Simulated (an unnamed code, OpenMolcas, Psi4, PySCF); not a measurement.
NH3O: results and run times by method

NH3O (SMILES NO) has 5 atoms, and is taken here as neutral and with spin multiplicity 3, which need not be its ground state. A run at the CCSD(T)/def2-TZVPP level (104 basis functions) needed 86 s in the unnamed code, on 1 thread of an Arm Neoverse V2.

Neighbour distances: N–O 1.42 Å, O–H 0.96 Å, N–H 1.02 Å. Single points, computed with the unnamed code. Settings: unrestricted.

Method    Basis                       Energy (hartree)  Correlation energy (hartree)  Wall time  Hardware                   Notes
BLYP      def2-TZVPP (104 functions)  −131.52025        –                             13 s       1 thread, Arm Neoverse V2
PBE       def2-TZVPP (104 functions)  −131.40221        –                             12 s       1 thread, Arm Neoverse V2
r²SCAN    def2-TZVPP (104 functions)  −131.47285        –                             27 s       1 thread, Arm Neoverse V2
HF        def2-TZVPP (104 functions)  −130.81419        –                             9.0 s      1 thread, Arm Neoverse V2
B3LYP     def2-TZVPP (104 functions)  −131.54168        –                             23 s       1 thread, Arm Neoverse V2
PBE0      def2-TZVPP (104 functions)  −131.39142        –                             15 s       1 thread, Arm Neoverse V2
ωB97M-V   def2-TZVPP (104 functions)  −131.47727        –                             56 s       1 thread, Arm Neoverse V2
B2PLYP    def2-TZVPP (104 functions)  −131.43724        –                             22 s       1 thread, Arm Neoverse V2  2 frozen orbitals
MP2       def2-TZVPP (104 functions)  −131.24910        −0.43491                      9.0 s      1 thread, Arm Neoverse V2  2 frozen orbitals
RPA@PBE   def2-TZVPP (104 functions)  −131.51407        −0.74420                      26 s       1 thread, Arm Neoverse V2  2 frozen orbitals
CCSD(T)   def2-TZVPP (104 functions)  −131.28643        −0.47224                      86 s       1 thread, Arm Neoverse V2  2 frozen orbitals
CCSDT     STO-3G (13 functions)       −129.03337        −0.08049                      0.67 s     1 thread, Arm Neoverse V1  2 frozen orbitals
CCSDT(Q)  STO-3G (13 functions)       −129.03339        −0.08052                      0.95 s     1 thread, Arm Neoverse V1  2 frozen orbitals
CCSDTQ    STO-3G (13 functions)       −129.03340        −0.08052                      41 s       1 thread, Arm Neoverse V1  2 frozen orbitals
full CI   STO-3G (13 functions)       −129.03340        –                             0.81 s     1 thread, Arm Neoverse V1  2 frozen orbitals

No ratio to PBE/def2-TZVPP is drawn for the higher levels, because of different hardware or settings or searches for a lower state. MP2/def2-TZVPP gives 92 % of the correlation energy of CCSD(T)/def2-TZVPP.

The geometry is the same as above. Single points, run with Psi4 1.11. Settings: def2-TZVPP (104 functions); unrestricted.

Method   Energy (hartree)  Correlation energy (hartree)  Dipole (D)  Hardware                                               Notes
SVWN5    −130.54531        –                             2.73        1 thread, Intel Xeon 6975P-C (Granite Rapids)
TPSS     −131.55696        –                             0.62        1 thread, Intel Xeon 6975P-C (Granite Rapids)
HF       −130.80579        –                             2.53        1 thread, Intel Xeon 6975P-C (Granite Rapids)          also forces
ωB97M-V  −131.47727        –                             3.74        1 thread, Intel Xeon 6975P-C (Granite Rapids)
B2PLYP   −131.43725        –                             –           1 thread, Intel Xeon 6975P-C (Granite Rapids)          2 frozen orbitals; density fitting for correlation
MP2      −131.25526        −0.44947                      –           1 thread, Intel Xeon 6975P-C (Granite Rapids)          2 frozen orbitals
MP3      −131.26431        −0.45852                      –           1 thread, Intel Xeon Platinum 8259CL (Cascade Lake)    2 frozen orbitals
CCSD(T)  −131.28897        −0.48318                      –           1 thread, Intel Xeon Platinum 8488C (Sapphire Rapids)  2 frozen orbitals

MP2 gives 93 % of the correlation energy of CCSD(T). The T1 diagnostic reaches 0.064, so coupled cluster is less dependable here than usual.

The geometry is the same as above. Single points, run with PySCF 2.14.0. Settings: def2-TZVPP (104 functions); unrestricted. Hardware for each run: 1 thread of an Arm Neoverse V2.

Method   Energy (hartree)  Correlation energy (hartree)  Dipole (D)  Notes
PBE      −131.40221        –                             0.69
r²SCAN   −131.47285        –                             0.70
PBE0     −131.39142        –                             2.32
B2PLYP   −131.43637        –                             –           2 frozen orbitals
CCSD(T)  −131.28872        −0.48485                      –           2 frozen orbitals

The T1 diagnostic reaches 0.077, so coupled cluster is less dependable here than usual.

The geometry is the same as above. Single points, run with OpenMolcas 26.06. Settings: def2-TZVPP (104 functions); unrestricted. Each run used 1 thread of an Arm Neoverse V2.

Method  Energy (hartree)  Dipole (D)
PBE     −131.40197        2.90
r²SCAN  −131.47285        0.70
HF      −130.80387        4.73
B3LYP   −131.54168        1.22

The CCSD(T)/def2-TZVPP (unnamed code) run was launched with:
    dft run job.yaml --threads 1 --pin off --max-ram 3480MiB --events-out events.jsonl --progress --plain --runs-dir runs

Each time is the wall time of a single run on a host shared with other jobs, which makes it rough. The unnamed code was a development build of December 2026, and later builds may differ in speed. Unless noted, its times include a search for a lower state from other starts. The results hold for the settings shown, and need not be converged.
